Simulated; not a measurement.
# How long does r²SCAN take for BaTe?

The system is a periodic cell of composition BaTe. A relaxation of cell and atoms at the r²SCAN+rVV10 level (2 atoms, 6×6×6 k mesh) took 30 s, on 2 threads of an AMD EPYC 7R13 (Zen 3). Every run below took under a minute.

Starting cell: 2 atoms, edges of 5.454 Å, angles of 59.8°, 57.16 Å³ per atom. Relaxation of cell and atoms, computed with an electronic-structure code. Settings: plane waves to 500 eV with PAW; a 6×6×6 k mesh; no spin polarisation. r²SCAN+rVV10 took 30 s on 2 threads of an AMD EPYC 7R13 (Zen 3). Result: relaxed volume 58.77 Å³/atom, gap 2.84 eV.

Starting cell: 2 atoms, space group R3m, edges of 4.487 Å, angles of 63.1°, 34.15 Å³ per atom. Relaxation of cell and atoms, run with an electronic-structure code. Settings: plane waves to 420 eV with PAW; a 5×5×5 k mesh; no spin polarisation. PBE took 35 s on 1 thread of an Intel Xeon Platinum 8259CL (Cascade Lake). Result: relaxed volume 60.13 Å³/atom, gap 2.58 eV.

The r²SCAN+rVV10 run was launched with `dft run input.yaml --threads 2 --pin off --max-ram 29491MiB --backend cpu --events-out ev --progress --plain --runs-dir out`.

Each time is the wall time of a single run on a host shared with other jobs, which makes it rough. The program was a development build of December 2026, and later builds may differ in speed. Gaps are read on the k mesh, which can miss the band edges. Results belong to these settings; their convergence is not shown here.
